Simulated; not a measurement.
# The cost of calculations on ZrHF3

ZrHF3 has 5 atoms, and is taken here with a charge of −1 and with spin multiplicity 2. A run at the PBE0-D4/def2-TZVPD level (169 basis functions) finished in 22 s, on 2 threads of an Intel Xeon Platinum 8259CL (Cascade Lake), building on an earlier run.

Neighbour distances: Zr–F 1.89 Å, Zr–H 1.85 Å. Single points, run with an electronic-structure code. Settings: def2-TZVPD (169 functions); unrestricted; no search from other starts; core potential; started from an earlier run. Each one ran with 2 threads of an Intel Xeon Platinum 8259CL (Cascade Lake).

| Method | Energy (hartree) | Wall time |
| --- | --- | --- |
| PBE-D4 | −347.29089 | 22 s |
| r²SCAN-D4 | −347.45802 | 25 s |
| PBE0-D4 | −347.25476 | 22 s |

No ratio to PBE-D4 is drawn for r²SCAN-D4 or PBE0-D4, because of a start from an earlier run. The highest filled level lies above zero in at least one run, where the extra charge is then held only by the finite basis.

The PBE0-D4 run was launched with `dft run in.yaml --threads 2 --pin off --events-out ev --progress --plain --max-ram 4352MiB`.

Times are wall-clock times, each measured once on a shared host, where other jobs can slow it. The times of the program are those of a development build of December 2026. The results hold for the settings shown, and need not be converged.
